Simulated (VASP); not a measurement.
Si at 2 levels of theory: results, times and hardware

The system is a periodic cell of composition Si. A run at the HSE06 level (31 atoms, 1×1×1 k mesh) finished in 4.6 min in VASP, with 1 MPI rank on an AMD EPYC (Zen 5). Every run below took under five minutes.

Cell: 31 atoms, space group P1, edges of 10.860, 10.860 and 5.430 Å, angles of 90°, 20.66 Å³ per atom. Single points with forces and stress, computed with VASP 6.6.1. Settings: a 1×1×1 k mesh; no spin polarisation. Each run used 1 MPI rank on an AMD EPYC (Zen 5).

Method  Basis             Pressure (GPa)  Largest force (eV/Å)  Wall time  Notes
PBE     PAW (Si), 500 eV  1.8             1.534                 62 s
HSE06   PAW (Si), 400 eV  0.1             1.649                 4.6 min    PRECFOCK = Fast

No ratio is drawn from the two times, since the runs differ in settings. The forces show that the atoms are well away from equilibrium. The time of HSE06 includes a first step with PBE, which took 51 s.

Each step of the HSE06 run was launched with:
    mpirun -np 1 vasp_gam > vasp.out

Each time is the wall time of a single run on a shared host, where other jobs can slow it. The 1×1×1 mesh is coarse, and a denser one would cost more. Results belong to these settings; their convergence is not shown here.
